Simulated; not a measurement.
# Timings for Sn3Si: PBEsol and r²SCAN

The system is a periodic cell of composition Sn3Si. A run at the r²SCAN level (64 atoms, 1×1×1 shifted k mesh) needed 6.1 s, on one NVIDIA GB200 GPU and 8 threads of an Arm Neoverse V2. Every run below took under ten seconds.

Cell: 64 atoms, space group P1, edges of 12.508 Å, angles of 90°, 30.58 Å³ per atom. Single point with forces, populations and analysis of states, computed with an electronic-structure code. Settings: plane waves to 500 eV with PAW; a 1×1×1 shifted k mesh; no spin polarisation; symmetry off. r²SCAN took 6.1 s on one NVIDIA GB200 GPU and 8 threads of an Arm Neoverse V2. Result: gap 0.62 eV, largest force 0.034 eV/Å.

Starting cell: 64 atoms, space group P1, edges of 12.526 Å, angles of 90°, 30.71 Å³ per atom. Relaxation of the atoms and part of the cell, computed with an electronic-structure code. Further output: populations. Settings: plane waves to 420 eV with PAW; a 1×1×1 shifted k mesh; no spin polarisation; symmetry off. PBEsol took 6.2 s on one NVIDIA GB200 GPU and 8 threads of an Arm Neoverse V2. Result: relaxed volume 30.58 Å³/atom, gap 0.30 eV.

The r²SCAN run was launched with `dft run in.yaml --threads 8 --pin off --max-ram 118750MiB --runs-dir r --events-out ev --progress --plain --backend cuda --devices 0, --max-vram 170GiB`.

Times are wall-clock times, each measured once on a host shared with other jobs, which makes it rough. Other jobs may have used the GPU too. The program was a development build of December 2026, and later builds may differ in speed. Gaps are read on the k mesh, which can miss the band edges. Results belong to these settings; their convergence is not shown here.
